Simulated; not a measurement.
# The cost of calculations on C20H12BeN4

C20H12BeN4 has 37 atoms, and is taken here as neutral and with spin multiplicity 1. A run at the RPA@PBE/def2-SVP level (405 basis functions) took 11 s, on one NVIDIA H100 GPU and 2 threads of an AMD EPYC 7R13 (Zen 3), building on an earlier run.

Neighbour distances: C–N 1.39 Å, C–C 1.37 to 1.44 Å, Be–N 1.95 Å, C–H 1.10 Å. Single points, run with an electronic-structure code. Settings: no search from other starts. Hardware for each run: one NVIDIA H100 GPU and 2 threads of an AMD EPYC 7R13 (Zen 3).

| Method | Basis | Energy (hartree) | Correlation energy (hartree) | HOMO–LUMO gap (eV) | Wall time | Notes |
| --- | --- | --- | --- | --- | --- | --- |
| PBE-D4 | def2-TZVP (835 functions) | −1002.39898 | – | 2.15 | 6.0 s | density fitting; started from an earlier run; also forces |
| B97M-V | def2-TZVP (835 functions) | −1003.63724 | – | 2.25 | 8.5 s | density fitting; started from an earlier run |
| r²SCAN-D4 | def2-TZVP (835 functions) | −1003.04823 | – | 2.26 | 5.5 s | density fitting; started from an earlier run |
| HF | STO-3G (137 functions) | −984.54462 | – | 7.26 | 3.1 s |  |
| PBE0-D4 | def2-TZVP (835 functions) | −1002.43909 | – | 3.23 | 7.5 s | density fitting; started from an earlier run; also forces |
| r²SCAN0-D4 | def2-TZVP (835 functions) | −1002.90813 | – | 3.30 | 6.0 s | density fitting; started from an earlier run |
| r²SCANh-D4 | def2-TZVP (835 functions) | −1002.99030 | – | 2.68 | 6.0 s | density fitting; started from an earlier run |
| PBE0-DH | 6-31G (249 functions) | −1001.51208 | – | – | 14 s | 24 frozen orbitals; also forces |
| MP2 | def2-SVP (405 functions) | −999.39806 | −3.29991 | – | 8.0 s | 24 frozen orbitals; started from an earlier run |
| RPA@PBE | def2-SVP (405 functions) | −1000.87684 | −4.95423 | – | 11 s | 24 frozen orbitals; started from an earlier run |

No ratio to PBE-D4/def2-TZVP is drawn for the higher levels, because of different settings or a start from an earlier run.

The RPA@PBE/def2-SVP run was launched with `dft run in.yaml --threads 2 --pin off --events-out ev --progress --plain --max-ram 22528MiB --backend cuda --devices 0, --max-vram 18GiB`.

Times are wall-clock times, each measured once on a shared host, where other jobs can slow it. Other jobs may have used the GPU too. The times of the program are those of a development build of December 2026. Results belong to these settings; their convergence is not shown here.
